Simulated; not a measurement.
# As4S6 at 3 levels of theory: results, times and hardware

As4S6 has 10 atoms, and is taken here as neutral and with spin multiplicity 3, which need not be its ground state. A run at the PBE0-D4/def2-SVP level (236 basis functions) finished in 38 s, on 4 threads of an AMD EPYC 9R45 (Zen 5). Every run below took under five minutes.

Neighbour distances: As–S 2.26 Å. Single points, run with an electronic-structure code. Settings: def2-SVP (236 functions); unrestricted; no search from other starts. Each one ran with 4 threads of an AMD EPYC 9R45 (Zen 5).

| Method | Energy (hartree) | Wall time | Notes |
| --- | --- | --- | --- |
| PBE-D4 | −11328.65181 | 18 s | started from an earlier run |
| r²SCAN-D4 | −11330.78749 | 62 s | started from an earlier run |
| PBE0-D4 | −11329.04639 | 38 s |  |

No ratio to PBE-D4 is drawn for r²SCAN-D4 or PBE0-D4, because of different settings or a start from an earlier run.

The PBE0-D4 run was launched with `dft run in.yaml --threads 4 --pin off --events-out ev --progress --plain --max-ram 6963MiB`.

Each time is the wall time of a single run on a host shared with other jobs, which makes it rough. The program was a development build of December 2026, and later builds may differ in speed. The results hold for the settings shown, and need not be converged.
